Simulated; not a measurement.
What PBE and RPA@PBE cost for CrH8O4F2

CrH8O4F2 has 15 atoms, and is taken here as neutral and with spin multiplicity 3, which need not be its ground state. A run at the RPA@PBE/def2-TZVP level (279 basis functions) needed 22 s, on 4 threads of an Arm Neoverse V2, building on an earlier run.

Neighbour distances: Cr–F 1.88 Å, Cr–O 2.02 Å, O–H 0.97 to 1.02 Å. No bond of normal length joins CrH4O2F2, H2O and H2O, which come within 1.56 Å. Single points, run with an electronic-structure code. Settings: def2-TZVP (279 functions); unrestricted; no search from other starts; started from an earlier run. Each one ran with 4 threads of an Arm Neoverse V2.

Method      Energy (hartree)  Correlation energy (hartree)  Dipole (D)  Wall time  Notes
PBE-D4      −1549.52459       –                             0.01        17 s       also forces
r²SCAN-D4   −1550.01665       –                             –           34 s
B3LYP-D4    −1550.30812       –                             –           47 s
PBE0-D4     −1549.53547       –                             –           37 s
r²SCAN0-D4  −1549.91125       –                             –           73 s
MP2         −1548.56918       −1.89615                      –           20 s       11 frozen orbitals
RPA@PBE     −1549.44114       −2.93174                      –           22 s       11 frozen orbitals

No ratio to PBE-D4 is drawn for the higher levels, since the runs differ in settings. ⟨S²⟩ of the unrestricted determinant reaches 3.01, against 2.00 for a pure spin state.

The RPA@PBE run was launched with:
    dft run in.yaml --threads 4 --pin off --events-out ev --progress --plain --max-ram 4787MiB

Each time is the wall time of a single run on a host shared with other jobs, which makes it rough. The program was a development build of December 2026, and later builds may differ in speed. Results belong to these settings; their convergence is not shown here.
